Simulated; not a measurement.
# What PBE and MP2 cost for C10H16CrN2O2

C10H16CrN2O2 has 31 atoms, and is taken here as neutral and with spin multiplicity 1. A run at the MP2/def2-TZVP level (575 basis functions) took 26 s, on one NVIDIA H100 GPU and 2 threads of an AMD EPYC 7R13 (Zen 3), building on an earlier run.

Neighbour distances include: Cr–O 1.85 Å, Cr–N 1.93 Å, C–O 1.31 Å, C–N 1.34 Å. Single points, computed with an electronic-structure code. Settings: no search from other starts. Each run used one NVIDIA H100 GPU and 2 threads of an AMD EPYC 7R13 (Zen 3).

| Method | Basis | Energy (hartree) | Correlation energy (hartree) | HOMO–LUMO gap (eV) | Wall time | Notes |
| --- | --- | --- | --- | --- | --- | --- |
| PBE-D4 | def2-TZVP (575 functions) | −1694.45279 | – | – | 3.4 s | density fitting; started from an earlier run |
| r²SCAN-D4 | def2-TZVP (575 functions) | −1695.05943 | – | 0.15 | 5.0 s | density fitting; started from an earlier run |
| HF | STO-3G (104 functions) | −1670.92735 | – | 8.45 | 1.8 s |  |
| B3LYP-D4 | def2-TZVP (575 functions) | −1695.51518 | – | 2.66 | 6.5 s | density fitting; started from an earlier run |
| CAM-B3LYP-D4 | def2-TZVP (575 functions) | −1695.17797 | – | 6.02 | 4.2 s | density fitting; started from an earlier run |
| PBE0-D4 | def2-TZVP (575 functions) | −1694.46880 | – | 3.29 | 5.0 s | density fitting; started from an earlier run |
| MP2 | def2-TZVP (575 functions) | −1693.03979 | −2.87712 | – | 26 s | 19 frozen orbitals; started from an earlier run |

No ratio to PBE-D4/def2-TZVP is drawn for the higher levels, because of different settings or a start from an earlier run.

The MP2/def2-TZVP run was launched with `dft run in.yaml --threads 2 --pin off --events-out ev --progress --plain --max-ram 22528MiB --backend cuda --devices 0, --max-vram 18GiB`.

Each time is the wall time of a single run on a shared host, where other jobs can slow it. Other jobs may have used the GPU too. The times of the program are those of a development build of December 2026. Results belong to these settings; their convergence is not shown here.
